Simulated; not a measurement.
# Timings for C4H3BrN2O: HF and r²SCAN

C4H3BrN2O (SMILES O=Cc1nc[nH]c1Br) has 11 atoms, and is taken here as neutral and with spin multiplicity 1. A run at the r²SCAN-D4/def2-SVP level (145 basis functions) finished in 3.6 s, on 2 threads of an Arm Neoverse V2. Every run below took under ten seconds.

Neighbour distances include: C–Br 1.86 Å, C–O 1.20 Å, C–N 1.29 to 1.37 Å, C–C 1.39 to 1.46 Å. Single points, computed with an electronic-structure code. Hardware for each run: 2 threads of an Arm Neoverse V2.
- r²SCAN-D4 (def2-SVP, 145 functions; no search from other starts): 3.6 s; energy −2912.34499 hartree, HOMO–LUMO gap 3.71 eV
- HF (STO-3G, 56 functions): 0.38 s; energy −2877.30278 hartree

No ratio is drawn from the two times, since the runs differ in settings.

The r²SCAN-D4/def2-SVP run was launched with `dft run input.yaml --threads 2 --pin off --max-ram 5220MiB --events-out events.jsonl --progress --plain --runs-dir runs`.

Each time is the wall time of a single run on a shared host, where other jobs can slow it. The times of the program are those of a development build of December 2026. Unless noted, its times include a search for a lower state from other starts. The results hold for the settings shown, and need not be converged.
